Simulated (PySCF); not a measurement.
# C4H3FO4Si: results and run times by method

C4H3FO4Si (SMILES C=C[Si]1(F)OC(=O)C(=O)O1) has 13 atoms, and is taken here as neutral and with spin multiplicity 1. An NMR calculation at the PBE0/pcseg-1 level (159 basis functions) finished in 23 s in PySCF, on 1 thread of an Arm Neoverse V2. Every run below took under a minute.

Neighbour distances include: Si–F 1.59 Å, Si–O 1.65 Å, Si–C 1.86 Å, C–O 1.19 to 1.34 Å. NMR calculations, run with PySCF 2.14.0 (with in-house routines). Settings: density fitting. Each run used 1 thread of an Arm Neoverse V2.

| Method | Basis | Mean C shielding (ppm) | Mean H shielding (ppm) | HOMO–LUMO gap (eV) | Wall time | Notes |
| --- | --- | --- | --- | --- | --- | --- |
| KT2 | 6-31G* (150 functions) | 68.5 | 26.17 | 3.83 | 31 s |  |
| PBE0 | pcseg-1 (159 functions) | 49.3 | 25.22 | 6.32 | 23 s | also field gradients |

No cost ratio is given, since the runs differ in settings.

Times are wall-clock times, each measured once on a host shared with other jobs, which makes it rough. The results hold for the settings shown, and need not be converged.
